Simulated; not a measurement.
# The cost of calculations on C3H9ErN6

C3H9ErN6 has 19 atoms, and is taken here as neutral and with spin multiplicity 4, which need not be its ground state. A run at the MP2/def2-SVP level (252 basis functions) finished in 3.5 min, on 4 threads of an Intel Xeon at 2.5 GHz, building on an earlier run.

Neighbour distances include: Er–N 2.33 Å, Er–C 2.72 Å, C–N 1.33 Å, N–H 1.01 Å. Single points, computed with an electronic-structure code. Settings: unrestricted; no search from other starts; core potential; started from an earlier run. Each one ran with 4 threads of an Intel Xeon at 2.5 GHz.

| Method | Basis | Energy (hartree) | Correlation energy (hartree) | Dipole (D) | Wall time | Notes |
| --- | --- | --- | --- | --- | --- | --- |
| BLYP-D4 | def2-TZVP (429 functions) | −1463.98934 | – | – | 4.9 min |  |
| PBE-D4 | def2-TZVP (429 functions) | −1463.72061 | – | 0.29 | 6.4 min | also forces |
| r²SCAN-D4 | def2-TZVP (429 functions) | −1463.50814 | – | – | 12 min |  |
| PBE0-D4 | def2-TZVP (429 functions) | −1463.48647 | – | 0.18 | 19 min | also forces |
| r²SCANh-D4 | def2-TZVP (429 functions) | −1463.43752 | – | – | 12 min |  |
| MP2 | def2-SVP (252 functions) | −1460.33373 | −2.47872 | – | 3.5 min | 13 frozen orbitals |

No ratio to PBE-D4/def2-TZVP is drawn for the higher levels, because of different settings or a start from an earlier run.

The MP2/def2-SVP run was launched with `dft run in.yaml --threads 4 --pin off --events-out ev --progress --plain --max-ram 6963MiB`.

Times are wall-clock times, each measured once on a host shared with other jobs, which makes it rough. The program was a development build of December 2026, and later builds may differ in speed. Results belong to these settings; their convergence is not shown here.
